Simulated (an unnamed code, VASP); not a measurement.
# How long does r²SCAN take for BaFe2As2?

The system is a crystal of composition BaFe2As2. A relaxation of cell and atoms at the r²SCAN level (5 atoms, 14×14×14 k mesh) finished in 12 min in the unnamed code, on 1 thread of an Arm Neoverse V1.

Starting cell: 5 atoms, space group I4/mmm, edges of 6.898 Å, angles of 146.7°, 146.7° and 47.9°, 19.75 Å³ per atom. Relaxation of cell and atoms, computed with the unnamed code. Settings: plane waves to 500 eV with PAW; a 14×14×14 k mesh; no spin polarisation. r²SCAN took 12 min on 1 thread of an Arm Neoverse V1. Result: relaxed volume 19.47 Å³/atom, no gap.

The cell is the same as at the start above. Single point with forces and stress, computed with VASP 6.6.1. Settings: plane waves to 600 eV with PAW (As, Ba_sv, Fe); a 6×6×6 k mesh; no spin polarisation; PBE. Result: no gap, pressure 0.7 GPa, largest force 0.024 eV/Å.

The r²SCAN run was launched with `dft run input.yaml --threads 1 --pin off --max-ram 2560MiB --backend cpu --events-out ev --progress --plain --runs-dir out`.

Times are wall-clock times, each measured once on a shared host, where other jobs can slow it. The times of the unnamed code are those of a development build of December 2026. Results belong to these settings; their convergence is not shown here.
